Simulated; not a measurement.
# Timings for C3H6BBr: LDA, CCSD(T) and more

C3H6BBr (SMILES C=C(Br)BC) has 11 atoms, and is taken here as neutral and with spin multiplicity 1. A run at the CCSD(T)/def2-TZVPP level (256 basis functions) finished in 2.4 min, on 4 threads of a virtual AMD Turin. Every run below took under five minutes.

Neighbour distances include: C–Br 1.91 Å, C–C 1.33 Å, B–C 1.55 Å, C–H 1.08 to 1.10 Å. Single points, run with an electronic-structure code. Each one ran with 4 threads of a virtual AMD Turin.

| Method | Basis | Energy (hartree) | Correlation energy (hartree) | HOMO–LUMO gap (eV) | Dipole (D) | Wall time | Notes |
| --- | --- | --- | --- | --- | --- | --- | --- |
| LDA | def2-TZVPP (256 functions) | −2712.00194 | – | 3.35 | – | 1.3 s |  |
| revPBE-D4 | def2-TZVPP (256 functions) | −2716.72726 | – | 3.46 | – | 1.8 s |  |
| B97M-V | def2-TZVPP (256 functions) | −2716.52019 | – | 3.96 | – | 5.5 s |  |
| r²SCAN-D4 | def2-TZVPP (256 functions) | −2716.85940 | – | 3.87 | 1.30 | 3.4 s | also forces |
| HSE06-D4 | def2-TZVPP (256 functions) | −2716.48398 | – | 4.70 | – | 3.0 s |  |
| LC-ωPBE | def2-TZVPP (256 functions) | −2716.50189 | – | 10.37 | – | 2.0 s |  |
| PBE0-D4 | def2-TZVPP (256 functions) | −2716.48915 | – | 5.48 | – | 2.5 s |  |
| PBE-QIDH | def2-TZVPP (256 functions) | −2716.14990 | – | – | – | 6.0 s | 13 frozen orbitals |
| MP2 | def2-QZVPP (497 functions) | −2715.51319 | −1.22748 | – | – | 23 s | 13 frozen orbitals |
| RPA@PBE | def2-TZVPP (256 functions) | −2715.59635 | −1.42016 | – | – | 6.5 s | 13 frozen orbitals |
| CCSD(T) | def2-TZVPP (256 functions) | −2715.18147 | −0.95142 | – | – | 2.4 min | 13 frozen orbitals |

With matching settings and hardware, PBE-QIDH/def2-TZVPP took about 4.8 times as long as LDA/def2-TZVPP, RPA@PBE/def2-TZVPP about 5.2 times and CCSD(T)/def2-TZVPP about 120 times. No ratio to LDA/def2-TZVPP is drawn for r²SCAN-D4/def2-TZVPP or MP2/def2-QZVPP, since the runs differ in settings.

Times are wall-clock times, each measured once on a host shared with other jobs, which makes it rough. The program was a development build of December 2026, and later builds may differ in speed. Unless noted, its times include a search for a lower state from other starts. The results hold for the settings shown, and need not be converged.
